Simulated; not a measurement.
# Timings for Ga2H2Cl4: HF and r²SCAN

Ga2H2Cl4 has 8 atoms, and is taken here as neutral and with spin multiplicity 1. A run at the r²SCAN-D4/def2-SVP level (146 basis functions) needed 3.9 s, on 2 threads of an Arm Neoverse V2. Every run below took under ten seconds.

Neighbour distances: Ga–Ga 2.87 Å, Ga–Cl 2.06 to 2.34 Å, Ga–H 1.55 to 1.73 Å. Single points, computed with an electronic-structure code. Hardware for each run: 2 threads of an Arm Neoverse V2.

| Method | Basis | Energy (hartree) | HOMO–LUMO gap (eV) | Wall time | Notes |
| --- | --- | --- | --- | --- | --- |
| r²SCAN-D4 | def2-SVP (146 functions) | −5690.74617 | 5.69 | 3.9 s | no search from other starts |
| HF | STO-3G (74 functions) | −5621.51966 | – | 0.78 s |  |

No cost ratio is given, since the runs differ in settings.

The r²SCAN-D4/def2-SVP run was launched with `dft run input.yaml --threads 2 --pin off --max-ram 6090MiB --events-out events.jsonl --progress --plain --runs-dir runs`.

Each time is the wall time of a single run on a shared host, where other jobs can slow it. The program was a development build of December 2026, and later builds may differ in speed. Unless noted, its times include a search for a lower state from other starts. Results belong to these settings; their convergence is not shown here.
